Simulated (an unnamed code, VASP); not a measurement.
# How long does r²SCAN take for ScB3?

The system is a crystal of composition ScB3. A relaxation of cell and atoms at the r²SCAN level (4 atoms, 14×14×14 k mesh) needed 8.2 min in VASP, with 1 MPI rank on an AMD EPYC (Zen 5).

Starting cell: 4 atoms, space group Pm-3m, edges of 3.320 Å, angles of 90°, 9.15 Å³ per atom. Relaxation of cell and atoms, run with VASP 6.6.1. Settings: plane waves to 550 eV with PAW (B, Sc_sv); a 14×14×14 k mesh; no spin polarisation. r²SCAN took 8.2 min with 1 MPI rank on an AMD EPYC (Zen 5). Result: relaxed volume 9.22 Å³/atom, no gap.

The time of r²SCAN includes a first relaxation with PBE, which took 62 s.

Starting cell: 4 atoms, space group Pm-3m, edges of 3.519 Å, angles of 90°, 10.89 Å³ per atom. Relaxation of cell and atoms, run with the unnamed code. Settings: plane waves to 420 eV with PAW; a 6×6×6 k mesh; no spin polarisation; PBE. Result: relaxed volume 9.13 Å³/atom, no gap.

Each step of the r²SCAN run was launched with `mpirun -np 1 vasp_std > vasp.out`.

Times are wall-clock times, each measured once on a shared host, where other jobs can slow it. The unnamed code was a development build of December 2026. The results hold for the settings shown, and need not be converged.
